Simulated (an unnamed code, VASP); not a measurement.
# SrVO3: results and run times by method

The system is a crystal of composition SrVO3. A run at the HSE06 level (5 atoms, 4×4×4 k mesh) finished in 82 min in VASP, with 1 MPI rank on an AMD EPYC (Zen 5).

Cell: 5 atoms, space group Pm-3m, edges of 3.841 Å, angles of 90°, 11.33 Å³ per atom. Single points with populations, computed with VASP 6.6.1. Settings: plane waves to 520 eV with PAW (O, Sr_sv, V_sv); spin-polarised.
- PBE (4×4×4 mesh; also fields on a grid): 93 s with 1 MPI rank on an Intel Xeon Platinum 8259CL (Cascade Lake); no gap, pressure 4.1 GPa, net moment 0.62 μB
- r²SCAN (8×8×8 mesh): 5.2 min with 1 MPI rank on an AMD EPYC (Zen 5); no gap, pressure −1.0 GPa, net moment 0.16 μB
- HSE06 (4×4×4 mesh): 82 min with 1 MPI rank on an AMD EPYC (Zen 5); no gap, pressure −1.2 GPa, net moment 1.00 μB

No ratio to PBE is drawn for r²SCAN or HSE06, since the runs differ in hardware and settings. The times of r²SCAN and HSE06 include a first step with PBE, which took 73 s and 29 s.

The starting cell is the same as above. Relaxations of cell and atoms, computed with the unnamed code.
- PBE (plane waves to 420 eV with PAW; 10×10×10 mesh; no spin polarisation): relaxed volume 11.49 Å³/atom, no gap
- r²SCAN (plane waves to 500 eV with PAW; 7×7×7 mesh; spin-polarised): relaxed volume 11.34 Å³/atom, no gap, net moment 1.00 μB

Each step of the HSE06 run was launched with `mpirun -np 1 vasp_std > vasp.out`.

Each time is the wall time of a single run on a host shared with other jobs, which makes it rough. Some runs may not have reached the lowest state. Results belong to these settings; their convergence is not shown here.
